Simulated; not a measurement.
# CH2FNaSi: results and run times by method

CH2FNaSi (SMILES C=[Si](F)[Na]) has 6 atoms, and is taken here as neutral and with spin multiplicity 1. A run at the CCSD(T)/def2-TZVPP level (164 basis functions) needed 38 s, on 2 threads of an Arm Neoverse V1.

Neighbour distances: Na–Si 2.73 Å, Si–F 1.63 Å, Si–C 1.72 Å, C–H 1.09 Å. Single points, computed with an electronic-structure code. Settings: def2-TZVPP (164 functions). Each one ran with 2 threads of an Arm Neoverse V1.

| Method | Energy (hartree) | Correlation energy (hartree) | HOMO–LUMO gap (eV) | Wall time | Notes |
| --- | --- | --- | --- | --- | --- |
| PBE-D4 | −590.61949 | – | – | 1.8 s |  |
| r²SCAN-D4 | −590.90448 | – | – | 4.0 s |  |
| B3LYP-D4 | −591.07008 | – | – | 3.0 s |  |
| PBE0-D4 | −590.66004 | – | 3.13 | 2.5 s |  |
| ωB97M-V | −590.94866 | – | – | 9.0 s |  |
| CCSD(T) | −590.09095 | −0.75310 | – | 38 s | 8 frozen orbitals |

With matching settings and hardware, r²SCAN-D4 took about 2.2 times as long as PBE-D4, ωB97M-V about 5.0 times and CCSD(T) about 21 times.

The CCSD(T) run was launched with `dft run in.yaml --threads 2 --pin off --events-out ev --progress --plain --max-ram 4352MiB`.

Each time is the wall time of a single run on a host shared with other jobs, which makes it rough. The times of the program are those of a development build of December 2026. Unless noted, its times include a search for a lower state from other starts. The results hold for the settings shown, and need not be converged.
